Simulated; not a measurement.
What HF and r²SCAN cost for CClCuO

CClCuO (SMILES O=[C](Cl)[Cu]) has 4 atoms, and is taken here as neutral and with spin multiplicity 1. A run at the r²SCAN-D4/def2-SVP level (77 basis functions) finished in 6.9 s, on 1 thread of an AMD EPYC (Zen 3). Every run below took under a minute.

Neighbour distances: Cu–C 1.95 Å, C–Cl 1.90 Å, C–O 1.19 Å. Single points, run with an electronic-structure code. Each one ran with 1 thread of an AMD EPYC (Zen 3).

Method     Basis                    Energy (hartree)  Wall time  Notes
r²SCAN-D4  def2-SVP (77 functions)  −2213.46407       6.9 s      no search from other starts
HF         STO-3G (37 functions)    −2186.10613       28 s

No ratio is drawn from the two times, since the runs differ in settings. A busy host probably lengthened the run of HF/STO-3G.

The r²SCAN-D4/def2-SVP run was launched with:
    dft run input.yaml --threads 1 --pin off --max-ram 2610MiB --events-out events.jsonl --progress --plain --runs-dir runs

Each time is the wall time of a single run on a shared host, where other jobs can slow it. The program was a development build of December 2026, and later builds may differ in speed. Unless noted, its times include a search for a lower state from other starts. The results hold for the settings shown, and need not be converged.
